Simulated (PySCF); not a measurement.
# How long does PBE0 take for C8H10O3Si?

C8H10O3Si (SMILES COC(=O)[SiH]1C=CC=C1C(C)=O) has 22 atoms, and is taken here as neutral and with spin multiplicity 1. An NMR calculation at the PBE0/6-31G* level (192 basis functions) took 41 s in PySCF, on 1 thread of an Arm Neoverse V1. Every run below took under five minutes.

Neighbour distances include: Si–C 1.88 to 1.92 Å, C–O 1.21 to 1.43 Å, C–C 1.34 to 1.51 Å, Si–H 1.46 Å. NMR calculations, computed with PySCF 2.14.0 (with in-house routines). Settings: 6-31G* (192 functions); density fitting. Hardware for each run: 1 thread of an Arm Neoverse V1.

| Method | Mean C shielding (ppm) | Mean H shielding (ppm) | HOMO–LUMO gap (eV) | Wall time |
| --- | --- | --- | --- | --- |
| PBE0 | 72.3 | 27.88 | 4.53 | 41 s |
| ωB97X | 74.1 | 28.01 | 8.95 | 69 s |

No ratio is drawn from the two times, since the runs differ in settings.

Times are wall-clock times, each measured once on a host shared with other jobs, which makes it rough. The results hold for the settings shown, and need not be converged.
